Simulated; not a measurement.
# What HF and r²SCAN cost for InGeSiF2

InGeSiF2 has 5 atoms, and is taken here as neutral and with spin multiplicity 2. A run at the r²SCAN-D4/def2-SVP level (104 basis functions) finished in 4.2 s, on 2 threads of an Intel Xeon 6975P-C (Granite Rapids). Every run below took under ten seconds.

Neighbour distances: In–Si 2.98 Å, In–F 2.47 Å, Ge–Si 2.44 Å, Ge–F 2.14 to 2.18 Å. Single points, computed with an electronic-structure code. Settings: unrestricted. Each run used 2 threads of an Intel Xeon 6975P-C (Granite Rapids).
- r²SCAN-D4 (def2-SVP, 104 functions; no search from other starts; core potential): 4.2 s; energy −2755.78260 hartree
- HF (STO-3G, 64 functions): 7.2 s; energy −8216.14797 hartree

No ratio is drawn from the two times, since the runs differ in settings. ⟨S²⟩ of the unrestricted determinant reaches 0.93, against 0.75 for a pure spin state.

The r²SCAN-D4/def2-SVP run was launched with `dft run input.yaml --threads 2 --pin off --max-ram 4350MiB --events-out events.jsonl --progress --plain --runs-dir runs`.

Times are wall-clock times, each measured once on a shared host, where other jobs can slow it. The program was a development build of December 2026, and later builds may differ in speed. Unless noted, its times include a search for a lower state from other starts. Results belong to these settings; their convergence is not shown here.
